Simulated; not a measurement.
# How long does CCSD(T) take for HS2O?

HS2O has 4 atoms, and is taken here as neutral and with spin multiplicity 2. A run at the CCSD(T)/def2-TZVPP level (129 basis functions) took 30 s, on 2 threads of an Arm Neoverse V2. Every run below took under a minute.

Neighbour distances: S–S 1.92 Å, S–O 1.46 Å, S–H 1.37 Å. Single points, run with an electronic-structure code. Settings: def2-TZVPP (129 functions); unrestricted. Each one ran with 2 threads of an Arm Neoverse V2.
- PBE-D4: 1.6 s; energy −871.80397 hartree
- r²SCAN-D4: 3.5 s; energy −872.12225 hartree
- B3LYP-D4: 1.9 s; energy −872.24157 hartree
- PBE0-D4: 1.9 s; energy −871.85100 hartree
- ωB97M-V: 8.0 s; energy −872.13279 hartree
- CCSD(T) (11 frozen orbitals): 30 s; energy −871.12008 hartree, correlation energy −0.63717 hartree

No ratio to PBE-D4 is drawn for the higher levels, because of different settings or searches for a lower state.

The CCSD(T) run was launched with `dft run in.yaml --threads 2 --pin off --events-out ev --progress --plain --max-ram 4352MiB`.

Times are wall-clock times, each measured once on a host shared with other jobs, which makes it rough. The times of the program are those of a development build of December 2026. Unless noted, its times include a search for a lower state from other starts. Results belong to these settings; their convergence is not shown here.
